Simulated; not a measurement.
# AlB9: results and run times by method

AlB9 has 10 atoms, and is taken here as neutral and with spin multiplicity 1. A run at the CCSD(T)/def2-SVP level (144 basis functions) took 17 s, on 4 threads of an Arm Neoverse V2, building on an earlier run. Every run below took under a minute.

Neighbour distances: Al–B 2.09 to 2.17 Å, B–B 1.53 to 1.92 Å. Single points, computed with an electronic-structure code. Settings: no search from other starts; started from an earlier run. Each run used 4 threads of an Arm Neoverse V2.
- PBE-D4 (def2-TZVP, 316 functions; also forces): 5.0 s; energy −465.43361 hartree, HOMO–LUMO gap 1.32 eV, dipole 2.68 D
- r²SCAN-D4 (def2-TZVP, 316 functions): 9.5 s; energy −465.72422 hartree, HOMO–LUMO gap 1.45 eV
- LC-ωPBE (def2-TZVP, 316 functions): 6.5 s; energy −465.50767 hartree, HOMO–LUMO gap 6.06 eV
- PBE0-D4 (def2-TZVP, 316 functions): 7.0 s; energy −465.47298 hartree, HOMO–LUMO gap 2.54 eV
- ωB97M-V (def2-TZVP, 316 functions): 21 s; energy −465.76213 hartree, HOMO–LUMO gap 5.79 eV
- CCSD(T) (def2-SVP, 144 functions; 14 frozen orbitals): 17 s; energy −464.35801 hartree, correlation energy −0.93628 hartree

No ratio to PBE-D4/def2-TZVP is drawn for the higher levels, since the runs differ in settings.

The CCSD(T)/def2-SVP run was launched with `dft run in.yaml --threads 4 --pin off --events-out ev --progress --plain --max-ram 4787MiB`.

Each time is the wall time of a single run on a shared host, where other jobs can slow it. The times of the program are those of a development build of December 2026. Results belong to these settings; their convergence is not shown here.
